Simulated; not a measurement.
# CaHg3 at 2 levels of theory: results, times and hardware

The system is a crystal of composition CaHg3. A relaxation of cell and atoms at the r²SCAN level (8 atoms, 6×6×8 k mesh) finished in 46 s, on 4 threads of an Arm Neoverse V2. Every run below took under five minutes.

Starting cell: 8 atoms, space group P6_3/mmc, edges of 6.709, 6.709 and 5.083 Å, angles of 90°, 90° and 120°, 24.76 Å³ per atom. Relaxations of cell and atoms, run with an electronic-structure code. Settings: a 6×6×8 k mesh; no spin polarisation.

| Method | Basis | Relaxed volume (Å³/atom) | Gap (eV) | Wall time | Hardware |
| --- | --- | --- | --- | --- | --- |
| PBE | PAW, 420 eV | 25.55 | none | 1.7 min | 1 thread, Arm Neoverse V2 |
| r²SCAN | PAW, 500 eV | 24.51 | none | 46 s | 4 threads, Arm Neoverse V2 |

No cost ratio is given, since the runs differ in hardware and settings.

The r²SCAN run was launched with `dft run input.yaml --threads 4 --pin off --max-ram 8192MiB --backend cpu --events-out ev --progress --plain --runs-dir out`.

Times are wall-clock times, each measured once on a host shared with other jobs, which makes it rough. The times of the program are those of a development build of December 2026. Results belong to these settings; their convergence is not shown here.
